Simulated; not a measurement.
# C2H3InO at 2 levels of theory: results, times and hardware

C2H3InO has 7 atoms, and is taken here as neutral and with spin multiplicity 1. A run at the r²SCAN-D4/def2-SVP level (83 basis functions) needed 3.3 s, on 2 threads of an Intel Xeon at 2.5 GHz (Skylake/Cascade Lake).

Neighbour distances include: In–O 2.39 Å, In–C 2.33 Å, C–O 1.40 to 1.49 Å, C–C 1.47 Å. Single points, computed with an electronic-structure code. Each one ran with 2 threads of an Intel Xeon at 2.5 GHz (Skylake/Cascade Lake).

| Method | Basis | Energy (hartree) | Wall time | Notes |
| --- | --- | --- | --- | --- |
| r²SCAN-D4 | def2-SVP (83 functions) | −343.17399 | 3.3 s | no search from other starts; core potential |
| HF | STO-3G (45 functions) | −5833.17615 | 1.6 s |  |

No ratio is drawn from the two times, since the runs differ in settings.

The r²SCAN-D4/def2-SVP run was launched with `dft run input.yaml --threads 2 --pin off --max-ram 4350MiB --events-out events.jsonl --progress --plain --runs-dir runs`.

Each time is the wall time of a single run on a host shared with other jobs, which makes it rough. The times of the program are those of a development build of December 2026. Unless noted, its times include a search for a lower state from other starts. Results belong to these settings; their convergence is not shown here.
